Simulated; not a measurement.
CH3BeClGe at 3 levels of theory: results, times and hardware

CH3BeClGe (SMILES [Cl][Be][CH2][GeH]) has 7 atoms, and is taken here as neutral and with spin multiplicity 1. A run at the CCSD(T)/def2-TZVP level (153 basis functions) finished in 41 s, on 2 threads of an Arm Neoverse V2. Every run below took under a minute.

Neighbour distances include: Ge–C 1.99 Å, Be–Cl 1.82 Å, Be–C 1.67 Å, Ge–H 1.62 Å. Single points, run with an electronic-structure code. Each run used 2 threads of an Arm Neoverse V2.

Method   Basis                       Energy (hartree)  Correlation energy (hartree)  HOMO–LUMO gap (eV)  Dipole (D)  Wall time  Notes
PBE0     def2-TZVPD (186 functions)  −2591.44008       –                             3.95                1.52        6.0 s      also forces
CCSD(T)  def2-TZVP (153 functions)   −2589.91003       −0.71743                      –                   –           41 s       15 frozen orbitals

No cost ratio is given, since the runs differ in settings.

Another geometry was used too. Neighbour distances include: Ge–C 2.01 Å, Be–Cl 1.76 Å, Be–C 1.70 Å, Ge–H 1.63 Å. Single point, run with an electronic-structure code. Settings: def2-SVP (88 functions); no search from other starts. r²SCAN-D4 took 1.6 s on 2 threads of an Arm Neoverse V2. Result: energy −2591.37527 hartree.

The CCSD(T)/def2-TZVP run was launched with:
    dft run input.yaml --threads 2 --pin off --max-ram 4350MiB --events-out events.jsonl --progress --plain --runs-dir runs

Times are wall-clock times, each measured once on a shared host, where other jobs can slow it. The times of the program are those of a development build of December 2026. Unless noted, its times include a search for a lower state from other starts. The results hold for the settings shown, and need not be converged.
